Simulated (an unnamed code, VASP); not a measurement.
# Timings for GaAl7O12: PBEsol and HSE06

The system is a periodic cell of composition GaAl7O12. A run at the HSE06 level (120 atoms, 1×1×1 shifted k mesh) needed 75 s in the unnamed code, on one NVIDIA H100 GPU and 4 threads of an AMD EPYC 7R13 (Zen 3).

Cell: 120 atoms, space group P1, edges of 11.871, 8.800 and 11.313 Å, angles of 90°, 104° and 90°, 9.56 Å³ per atom. Single point with forces, populations and analysis of states, computed with the unnamed code. Settings: plane waves to 420 eV with PAW; a 1×1×1 shifted k mesh; no spin polarisation; symmetry off. HSE06 took 75 s on one NVIDIA H100 GPU and 4 threads of an AMD EPYC 7R13 (Zen 3). Result: gap 6.79 eV, largest force 0.176 eV/Å.

The cell is the same as above. Single point with forces and stress, computed with VASP 6.6.1. Settings: plane waves to 700 eV with PAW (Al, Ga_d, O); a 1×1×1 shifted k mesh; no spin polarisation; symmetry off; PBEsol. Result: gap 4.84 eV, pressure −0.1 GPa, largest force 0.032 eV/Å.

A busy host probably lengthened the run of PBEsol.

The HSE06 run was launched with `dft run in.yaml --threads 4 --pin off --max-ram 61750MiB --runs-dir r --events-out ev --progress --plain --backend cuda --devices 0, --max-vram 37GiB`.

Each time is the wall time of a single run on a host shared with other jobs, which makes it rough. Other jobs may have used the GPU too. The unnamed code was a development build of December 2026, and later builds may differ in speed. Gaps are read on the k mesh, which can miss the band edges. The 1×1×1 mesh is coarse, and a denser one would cost more. Results belong to these settings; their convergence is not shown here.
